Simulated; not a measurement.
SnNO2F: results and run times by method

SnNO2F (SMILES O=N[O][Sn][F]) has 5 atoms, and is taken here as neutral and with spin multiplicity 3, which need not be its ground state. A run at the r²SCAN-D4/def2-SVP level (82 basis functions) took 2.0 s, on 1 thread of an Intel Xeon 6975P-C (Granite Rapids). Every run below took under ten seconds.

Neighbour distances: Sn–F 2.06 Å, Sn–O 2.31 Å, N–O 1.25 to 1.27 Å. Single points, run with an electronic-structure code. Settings: unrestricted. Each run used 1 thread of an Intel Xeon 6975P-C (Granite Rapids).

Method     Basis                    Energy (hartree)  Wall time  Notes
r²SCAN-D4  def2-SVP (82 functions)  −518.95198        2.0 s      no search from other starts; core potential
HF         STO-3G (47 functions)    −6262.61332       6.6 s

No ratio is drawn from the two times, since the runs differ in settings. ⟨S²⟩ of the unrestricted determinant reaches 2.42, against 2.00 for a pure spin state.

The r²SCAN-D4/def2-SVP run was launched with:
    dft run input.yaml --threads 1 --pin off --max-ram 2610MiB --events-out events.jsonl --progress --plain --runs-dir runs

Times are wall-clock times, each measured once on a shared host, where other jobs can slow it. The times of the program are those of a development build of December 2026. Unless noted, its times include a search for a lower state from other starts. The results hold for the settings shown, and need not be converged.
